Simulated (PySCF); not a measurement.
# How long does PBE0 take for C9H12Si?

C9H12Si (SMILES C#CC1=CC(C(C)C)=C[SiH2]1) has 22 atoms, and is taken here as neutral and with spin multiplicity 1. A run at the PBE0/def2-SVP level (204 basis functions) finished in 15 s in PySCF, on 1 thread of an Intel Xeon 6975P-C (Granite Rapids). Every run below took under a minute.

Neighbour distances: Si–C 1.88 to 1.90 Å, C–C 1.20 to 1.53 Å, Si–H 1.46 Å, C–H 1.05 to 1.10 Å. NMR calculation with field gradients, computed with PySCF 2.14.0 (with in-house routines). Settings: pcSseg-1 (237 functions); density fitting; continuum solvent, tetrahydrofuran. ωB97X-D took 50 s on 1 thread of an Intel Xeon 6975P-C (Granite Rapids). Result: mean C shielding 90.5 ppm, mean H shielding 28.80 ppm, HOMO–LUMO gap 7.89 eV.

The geometry is the same as above. Single point, computed with PySCF 2.14.0 (with in-house routines). Settings: def2-SVP (204 functions); density fitting; continuum solvent, tetrahydrofuran. PBE0 took 15 s on 1 thread of an Intel Xeon 6975P-C (Granite Rapids). Result: energy −638.68817 hartree, HOMO–LUMO gap 4.49 eV, dipole 1.75 D.

Times are wall-clock times, each measured once on a host shared with other jobs, which makes it rough. The results hold for the settings shown, and need not be converged.
